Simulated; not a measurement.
How long does CCSD(T) take for CuH4O2?

CuH4O2 has 7 atoms, and is taken here with a charge of +2 and with spin multiplicity 2. A run at the CCSD(T)/def2-TZVPP level (182 basis functions) took 8.3 min, on 4 threads of an Arm Neoverse V1, building on an earlier run. Every run below took under ten minutes.

Neighbour distances: Cu–O 1.91 Å, O–H 0.96 Å. Single points, computed with an electronic-structure code. Settings: unrestricted; no search from other starts; started from an earlier run. Hardware for each run: 4 threads of an Arm Neoverse V1.

Method     Basis                       Energy (hartree)  Correlation energy (hartree)  Wall time  Notes
PBE-D4     def2-TZVP (131 functions)   −1792.28232       –                             1.9 s
r²SCAN-D4  def2-TZVP (131 functions)   −1792.60386       –                             4.7 s
PBE0-D4    def2-TZVP (131 functions)   −1792.28931       –                             4.5 s
CCSD(T)    def2-TZVPP (182 functions)  −1791.33148       −0.87874                      8.3 min    11 frozen orbitals

No ratio to PBE-D4/def2-TZVP is drawn for r²SCAN-D4/def2-TZVP, PBE0-D4/def2-TZVP or CCSD(T)/def2-TZVPP, because of different settings or a start from an earlier run.

The CCSD(T)/def2-TZVPP run was launched with:
    dft run in.yaml --threads 4 --pin off --events-out ev --progress --plain --max-ram 3916MiB

Each time is the wall time of a single run on a shared host, where other jobs can slow it. The program was a development build of December 2026, and later builds may differ in speed. The results hold for the settings shown, and need not be converged.
